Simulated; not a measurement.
Timings for CH7Al2N: LDA, CCSD(T) and more

CH7Al2N (SMILES C[N]([AlH2])[AlH2]) has 11 atoms, and is taken here as neutral and with spin multiplicity 1. A run at the CCSD(T)/def2-TZVPP level (244 basis functions) needed 8.2 min, on 2 threads of an Arm Neoverse V1. Every run below took under ten minutes.

Neighbour distances: Al–N 1.79 Å, C–N 1.47 Å, Al–H 1.58 to 1.59 Å, C–H 1.09 to 1.10 Å. Single points, computed with an electronic-structure code. Each run used 2 threads of an Arm Neoverse V1.

Method        Basis                       Energy (hartree)  Correlation energy (hartree)  HOMO–LUMO gap (eV)  Dipole (D)  Wall time  Notes
LDA           def2-TZVPP (244 functions)  −579.02727        –                             4.25                –           2.0 s
revPBE-D4     def2-TZVPP (244 functions)  −581.88469        –                             4.39                –           3.3 s
B97M-V        def2-TZVPP (244 functions)  −581.89219        –                             4.77                –           16 s
r²SCAN-D4     def2-TZVPP (244 functions)  −581.89111        –                             4.90                1.04        8.0 s      also forces
CAM-B3LYP-D4  def2-TZVPP (244 functions)  −581.97478        –                             8.55                –           5.5 s
HSE06-D4      def2-TZVPP (244 functions)  −581.64034        –                             5.53                –           5.5 s
PBE0-D4       def2-TZVPP (244 functions)  −581.65892        –                             6.29                –           4.8 s
PBE-QIDH      def2-TZVPP (244 functions)  −581.46599        –                             –                   –           8.5 s      12 frozen orbitals
MP2           def2-QZVPP (464 functions)  −580.92357        −0.59187                      –                   –           34 s       12 frozen orbitals
RPA@PBE       def2-TZVPP (244 functions)  −581.25043        −0.98965                      –                   –           9.0 s      12 frozen orbitals
CCSD(T)       def2-TZVPP (244 functions)  −580.93438        −0.62229                      –                   –           8.2 min    12 frozen orbitals

At the same numerical settings on the same kind of machine, PBE-QIDH/def2-TZVPP took about 4.2 times as long as LDA/def2-TZVPP, RPA@PBE/def2-TZVPP about 4.5 times and CCSD(T)/def2-TZVPP about 240 times. No ratio to LDA/def2-TZVPP is drawn for r²SCAN-D4/def2-TZVPP or MP2/def2-QZVPP, since the runs differ in settings.

The CCSD(T)/def2-TZVPP run was launched with:
    dft run in.yaml --threads 2 --pin off --events-out ev --progress --plain --max-ram 4352MiB

Times are wall-clock times, each measured once on a shared host, where other jobs can slow it. The program was a development build of December 2026, and later builds may differ in speed. Unless noted, its times include a search for a lower state from other starts. The results hold for the settings shown, and need not be converged.
